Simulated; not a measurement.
# C2HInLiO: results and run times by method

C2HInLiO has 6 atoms, and is taken here as neutral and with spin multiplicity 2. A run at the r²SCAN-D4/def2-SVP level (82 basis functions) finished in 35 s, on 1 thread of an Intel Xeon at 2.5 GHz (Skylake/Cascade Lake).

Neighbour distances include: In–C 2.32 Å, C–O 1.21 Å, C–C 1.27 Å, Li–O 1.83 Å. Single points, run with an electronic-structure code. Settings: unrestricted. Hardware for each run: 1 thread of an Intel Xeon at 2.5 GHz (Skylake/Cascade Lake).
- r²SCAN-D4 (def2-SVP, 82 functions; no search from other starts; core potential): 35 s; energy −349.46152 hartree
- HF (STO-3G, 48 functions): 23 s; energy −5839.32157 hartree

No ratio is drawn from the two times, since the runs differ in settings. ⟨S²⟩ of the unrestricted determinant reaches 0.98, against 0.75 for a pure spin state.

The r²SCAN-D4/def2-SVP run was launched with `dft run input.yaml --threads 1 --pin off --max-ram 2610MiB --events-out events.jsonl --progress --plain --runs-dir runs`.

Each time is the wall time of a single run on a host shared with other jobs, which makes it rough. The program was a development build of December 2026, and later builds may differ in speed. Unless noted, its times include a search for a lower state from other starts. The results hold for the settings shown, and need not be converged.
